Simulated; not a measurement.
# How long does r²SCAN take for InSiSbH3?

InSiSbH3 (SMILES [SiH-]1[InH][SbH]1) has 6 atoms, and is taken here with a charge of −1 and with spin multiplicity 1. A run at the r²SCAN-D4/def2-SVPD level (112 basis functions) finished in 2.2 s, on 2 threads of an Intel Xeon Platinum 8259CL (Cascade Lake). Every run below took under ten seconds.

Neighbour distances include: In–Sb 2.73 Å, Si–Sb 2.71 Å, In–Si 2.54 Å, Sb–H 1.55 Å. Single points, computed with an electronic-structure code. Each run used 2 threads of an Intel Xeon Platinum 8259CL (Cascade Lake).

| Method | Basis | Energy (hartree) | HOMO–LUMO gap (eV) | Wall time | Notes |
| --- | --- | --- | --- | --- | --- |
| r²SCAN-D4 | def2-SVPD (112 functions) | −721.68661 | 1.28 | 2.2 s | no search from other starts; core potential |
| HF | STO-3G (66 functions) | −12221.35304 | – | 1.3 s |  |

No ratio is drawn from the two times, since the runs differ in settings. The highest filled level lies above zero in at least one run, where the extra charge is then held only by the finite basis.

The r²SCAN-D4/def2-SVPD run was launched with `dft run input.yaml --threads 2 --pin off --max-ram 4350MiB --events-out events.jsonl --progress --plain --runs-dir runs`.

Times are wall-clock times, each measured once on a shared host, where other jobs can slow it. The program was a development build of December 2026, and later builds may differ in speed. Unless noted, its times include a search for a lower state from other starts. The results hold for the settings shown, and need not be converged.
